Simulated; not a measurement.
# CH7BSiZn at 2 levels of theory: results, times and hardware

CH7BSiZn has 11 atoms, and is taken here as neutral and with spin multiplicity 1. A run at the r²SCAN-D4/def2-SVP level (112 basis functions) took 5.1 s, on 2 threads of an AMD EPYC (Zen 3). Every run below took under ten seconds.

Neighbour distances include: Zn–Si 2.53 Å, Zn–B 2.10 Å, Si–C 1.92 Å, Si–H 1.50 Å. Single points, run with an electronic-structure code. Hardware for each run: 2 threads of an AMD EPYC (Zen 3).
- r²SCAN-D4 (def2-SVP, 112 functions; no search from other starts): 5.1 s; energy −2135.46531 hartree
- HF (STO-3G, 44 functions): 5.1 s; energy −2108.61290 hartree

No cost ratio is given, since the runs differ in settings.

The r²SCAN-D4/def2-SVP run was launched with `dft run input.yaml --threads 2 --pin off --max-ram 4350MiB --events-out events.jsonl --progress --plain --runs-dir runs`.

Times are wall-clock times, each measured once on a shared host, where other jobs can slow it. The times of the program are those of a development build of December 2026. Unless noted, its times include a search for a lower state from other starts. Results belong to these settings; their convergence is not shown here.
